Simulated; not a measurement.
GeSiH2Br2: results and run times by method

GeSiH2Br2 has 6 atoms, and is taken here as neutral and with spin multiplicity 1. A run at the r²SCAN-D4/def2-SVP level (124 basis functions) finished in 3.3 s, on 2 threads of an Arm Neoverse V1.

Neighbour distances: Ge–Br 2.39 to 2.43 Å, Si–Br 2.82 Å, Si–H 1.48 to 1.61 Å. Single points, computed with an electronic-structure code. Hardware for each run: 2 threads of an Arm Neoverse V1.

Method     Basis                     Energy (hartree)  Wall time  Notes
r²SCAN-D4  def2-SVP (124 functions)  −7515.02089       3.3 s      no search from other starts
HF         STO-3G (65 functions)     −7427.84496       0.62 s

No cost ratio is given, since the runs differ in settings.

The r²SCAN-D4/def2-SVP run was launched with:
    dft run input.yaml --threads 2 --pin off --max-ram 4350MiB --events-out events.jsonl --progress --plain --runs-dir runs

Each time is the wall time of a single run on a shared host, where other jobs can slow it. The times of the program are those of a development build of December 2026. Unless noted, its times include a search for a lower state from other starts. Results belong to these settings; their convergence is not shown here.
